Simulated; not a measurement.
# What HF and r²SCAN cost for C4H7FSi2

C4H7FSi2 (SMILES FC1=CC([SiH3])=C[SiH2]1) has 14 atoms, and is taken here as neutral and with spin multiplicity 1. A run at the r²SCAN-D4/def2-SVP level (141 basis functions) needed 3.6 s, on 2 threads of an Arm Neoverse V2.

Neighbour distances include: Si–C 1.88 to 1.90 Å, C–F 1.35 Å, C–C 1.34 to 1.46 Å, Si–H 1.46 to 1.47 Å. Single points, computed with an electronic-structure code. Hardware for each run: 2 threads of an Arm Neoverse V2.

| Method | Basis | Energy (hartree) | HOMO–LUMO gap (eV) | Wall time | Notes |
| --- | --- | --- | --- | --- | --- |
| r²SCAN-D4 | def2-SVP (141 functions) | −834.84255 | 3.28 | 3.6 s | no search from other starts |
| HF | STO-3G (50 functions) | −822.90384 | – | 0.30 s |  |

No cost ratio is given, since the runs differ in settings.

The r²SCAN-D4/def2-SVP run was launched with `dft run input.yaml --threads 2 --pin off --max-ram 5220MiB --events-out events.jsonl --progress --plain --runs-dir runs`.

Times are wall-clock times, each measured once on a shared host, where other jobs can slow it. The program was a development build of December 2026, and later builds may differ in speed. Unless noted, its times include a search for a lower state from other starts. The results hold for the settings shown, and need not be converged.
